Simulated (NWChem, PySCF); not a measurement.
# Timings for BH2BrF: PBE0 and more

BH2BrF (SMILES F[BH2-]Br) has 5 atoms, and is taken here with a charge of −1 and with spin multiplicity 1. A run at the PBE0/def2-SVP level (70 basis functions) finished in 24 s in NWChem, on 1 thread of an Intel Xeon Platinum 8259CL (Cascade Lake).

Neighbour distances: B–Br 2.04 Å, B–F 1.40 Å, B–H 1.21 Å. Single points with forces, run with NWChem 7.3.0.

| Method | Basis | Energy (hartree) | Correlation energy (hartree) | HOMO–LUMO gap (eV) | Wall time | Hardware | Notes |
| --- | --- | --- | --- | --- | --- | --- | --- |
| HF | def2-TZVP (122 functions) | −2697.87469 | – | 13.41 | 1.7 min | 1 thread, Intel Xeon Platinum 8259CL (Cascade Lake) |  |
| B3LYP | 6-31G* (69 functions) | −2699.90969 | – | 8.91 | 17 s | 1 thread, Intel Xeon 6975P-C (Granite Rapids) | Cartesian functions |
| PBE0 | def2-SVP (70 functions) | −2699.34194 | – | 9.68 | 24 s | 1 thread, Intel Xeon Platinum 8259CL (Cascade Lake) |  |
| MP2 | STO-3G (30 functions) | −2668.28700 | −0.05593 | – | 5.7 s | 1 thread, Intel Xeon Platinum 8259CL (Cascade Lake) | 11 frozen orbitals |

No ratio to HF/def2-TZVP is drawn for B3LYP/6-31G*, PBE0/def2-SVP or MP2/STO-3G, since the runs differ in hardware or settings.

The geometry is the same as above. Single point, computed with PySCF 2.14.0. Settings: DZVP (59 functions), RPBE. Result: energy −2699.55001 hartree, HOMO–LUMO gap 6.40 eV.

The PBE0/def2-SVP run was launched with `python run.py`.

Times are wall-clock times, each measured once on a host shared with other jobs, which makes it rough. The results hold for the settings shown, and need not be converged.
